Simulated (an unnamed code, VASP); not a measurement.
How long does r²SCANh take for LiGa16As16?

The system is a supercell of composition LiGa16As16 with a charge of +1 per cell. A run at the r²SCANh level (33 atoms, 1×1×1 k mesh) finished in 14 min in VASP, with 4 MPI ranks on an Intel Xeon Platinum 8488C (Sapphire Rapids).

Cell: 33 atoms, edges of 9.812 Å, angles of 109.5°, 22.04 Å³ per atom. Single points with forces and stress, run with VASP 6.6.1. Settings: a 1×1×1 k mesh; no spin polarisation.

Method   Basis                          Largest force (eV/Å)  Wall time  Hardware                                                  Notes
PBE      PAW (As, Ga_d, Li_sv), 650 eV  0.011                 6.5 min    1 MPI rank, AMD EPYC (Zen 5)                              also fields on a grid
r²SCANh  PAW (As, Ga_d, Li_sv), 720 eV  0.076                 14 min     4 MPI ranks, Intel Xeon Platinum 8488C (Sapphire Rapids)  PRECFOCK = Fast
r²SCANh  PAW (As, Ga_d, Li_sv), 720 eV  0.076                 19 min     1 × NVIDIA H100 + 4 MPI ranks, AMD EPYC 7R13 (Zen 3)      PRECFOCK = Fast

No ratio to PBE is drawn for r²SCANh (CPU) or r²SCANh (GPU), since the runs differ in hardware and settings. The times of r²SCANh (CPU) and r²SCANh (GPU) include a first step with PBE, which took 94 s and 3.0 min. A busy host probably lengthened the run of r²SCANh (GPU).

Cell: 33 atoms, edges of 9.812 Å, angles of 109.5°, 22.04 Å³ per atom. Its atoms' positions may differ from those above. Single points with forces, computed with the unnamed code. Settings: no spin polarisation. Each one ran with 8 threads of an AMD EPYC 9R45 (Zen 5).

Method  Basis                         k mesh         Gap (eV)  Largest force (eV/Å)
PBE     PAW (an earlier set), 420 eV  2×2×2 shifted  1.99      0.031
r²SCAN  PAW (an earlier set), 500 eV  1×1×1 shifted  2.38      0.058

Each step of the r²SCANh (CPU) run was launched with:
    mpirun -np 4 vasp_gam > vasp.out

Each time is the wall time of a single run on a host shared with other jobs, which makes it rough. Other jobs may have used the GPU too. The unnamed code was a development build of December 2026. Gaps lie between the cell's highest filled and lowest empty level on the k mesh. The 1×1×1 mesh is coarse, and a denser one would cost more. Results belong to these settings; their convergence is not shown here.
